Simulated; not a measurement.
MgZnH2O at 6 levels of theory: results, times and hardware

MgZnH2O has 5 atoms, and is taken here as neutral and with spin multiplicity 1. A run at the CCSD(T)/def2-TZVPP level (155 basis functions) needed 19 s, on 2 threads of an Arm Neoverse V2. Every run below took under a minute.

Neighbour distances: Mg–Zn 3.01 Å, Mg–O 1.83 Å, Mg–H 1.70 Å, O–H 0.96 Å. Single points, run with an electronic-structure code. Settings: def2-TZVPP (155 functions). Hardware for each run: 2 threads of an Arm Neoverse V2.

Method     Energy (hartree)  Correlation energy (hartree)  HOMO–LUMO gap (eV)  Wall time  Notes
PBE-D4     −2055.49315       –                             –                   1.7 s
r²SCAN-D4  −2055.87944       –                             –                   3.9 s
B3LYP-D4   −2056.04979       –                             –                   2.4 s
PBE0-D4    −2055.52379       –                             4.59                2.6 s
ωB97M-V    −2055.82637       –                             –                   9.0 s
CCSD(T)    −2054.44839       −0.95195                      –                   19 s       11 frozen orbitals

On like hardware and at like settings, r²SCAN-D4 took about 2.4 times as long as PBE-D4, ωB97M-V about 5.4 times and CCSD(T) about 11 times.

The CCSD(T) run was launched with:
    dft run in.yaml --threads 2 --pin off --events-out ev --progress --plain --max-ram 4352MiB

Each time is the wall time of a single run on a host shared with other jobs, which makes it rough. The program was a development build of December 2026, and later builds may differ in speed. Unless noted, its times include a search for a lower state from other starts. Results belong to these settings; their convergence is not shown here.
